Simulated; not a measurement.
Si2H4F2: results and run times by method

Si2H4F2 has 8 atoms, and is taken here with a charge of +1 and with spin multiplicity 2. A run at the CCSD(T)/def2-SVP level (84 basis functions) finished in 35 s, on 1 thread of an Arm Neoverse N1. Every run below took under a minute.

Neighbour distances: Si–Si 2.65 Å, Si–F 1.59 Å, Si–H 1.48 Å. Single points, computed with an electronic-structure code. Settings: def2-SVP (84 functions); unrestricted. Each run used 1 thread of an Arm Neoverse N1.

Method   Energy (hartree)  Correlation energy (hartree)  Wall time  Notes
PBE      −779.97289        –                             4.8 s
SVWN5    −776.85179        –                             2.5 s
r²SCAN   −780.32905        –                             13 s
HF       −778.48626        –                             2.2 s
B3LYP    −780.50791        –                             7.2 s
PBE0-D4  −780.03049        –                             7.2 s
ωB97M-V  −780.35713        –                             36 s
B2PLYP   −780.06247        –                             8.1 s      12 frozen orbitals
MP2      −779.03464        −0.54838                      2.4 s      12 frozen orbitals
RPA@PBE  −779.33834        −0.90733                      11 s       12 frozen orbitals
CCSD(T)  −779.08217        −0.59590                      35 s       12 frozen orbitals

No ratio to PBE is drawn for the higher levels, because of different settings or searches for a lower state. MP2 gives 92 % of the correlation energy of CCSD(T).

The CCSD(T) run was launched with:
    dft run run.yaml --threads 1 --pin off --max-ram 3480MiB --events-out events.jsonl --progress --plain --runs-dir runs

Times are wall-clock times, each measured once on a host shared with other jobs, which makes it rough. The program was a development build of December 2026, and later builds may differ in speed. Unless noted, its times include a search for a lower state from other starts. The results hold for the settings shown, and need not be converged.
